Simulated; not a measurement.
# Timings for La12Nb4SeO27: PBE and r²SCAN

The system is a supercell of composition La12Nb4SeO27. A run at the r²SCAN level (44 atoms, 3×3×3 k mesh) needed 6.0 min, on 4 threads of an Arm Neoverse N1.

Starting cell: 44 atoms, edges of 10.288, 10.288 and 11.167 Å, angles of 57.1°, 57.1° and 43.5°, 15.01 Å³ per atom. Relaxation of the atoms, run with an electronic-structure code. Further output: populations and field gradients. Settings: plane waves to 420 eV with PAW; a 3×3×3 k mesh; no spin polarisation. PBE took 21 min on 4 threads of an Arm Neoverse N1. Result: gap 2.57 eV.

Cell: 44 atoms, edges of 10.288, 10.288 and 11.167 Å, angles of 57.1°, 57.1° and 43.5°, 15.01 Å³ per atom. Its atoms' positions may differ from those above. Single point with forces, stress, populations, fields on a grid and field gradients, computed with an electronic-structure code. Settings: plane waves to 500 eV with PAW; a 3×3×3 k mesh; no spin polarisation. r²SCAN took 6.0 min on 4 threads of an Arm Neoverse N1. Result: gap 2.90 eV, pressure 5.4 GPa, largest force 0.242 eV/Å.

The r²SCAN run was launched with `dft run input.yaml --threads 4 --pin off --max-ram 8192MiB --backend cpu --events-out ev --progress --plain --runs-dir out`.

Each time is the wall time of a single run on a host shared with other jobs, which makes it rough. The program was a development build of December 2026, and later builds may differ in speed. Gaps lie between the cell's highest filled and lowest empty level on the k mesh. Results belong to these settings; their convergence is not shown here.
